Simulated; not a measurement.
# Timings for C6H11F6N2Sb: PBE and PBE0

C6H11F6N2Sb has 26 atoms, and is taken here with a charge of −1 and with spin multiplicity 2. A run at the PBE0-D4/def2-SVP level (277 basis functions) finished in 31 s, on 4 threads of an Arm Neoverse V2. Every run below took under a minute.

Neighbour distances: Sb–F 1.93 to 1.99 Å, C–N 1.34 to 1.47 Å, C–C 1.38 to 1.53 Å, C–H 1.09 to 1.11 Å. No bond of normal length joins C6H11N2 and SbF6, which come within 1.97 Å. Single points, run with an electronic-structure code. Settings: def2-SVP (277 functions); unrestricted; no search from other starts; core potential. Each run used 4 threads of an Arm Neoverse V2.
- PBE-D4 (started from an earlier run): 21 s; energy −1182.50889 hartree
- PBE0-D4: 31 s; energy −1182.53249 hartree

No ratio is drawn from the two times, since the runs differ in settings. The highest filled level lies above zero in at least one run, where the extra charge is then held only by the finite basis.

The PBE0-D4 run was launched with `dft run in.yaml --threads 4 --pin off --events-out ev --progress --plain --max-ram 6963MiB`.

Each time is the wall time of a single run on a host shared with other jobs, which makes it rough. The program was a development build of December 2026, and later builds may differ in speed. Results belong to these settings; their convergence is not shown here.
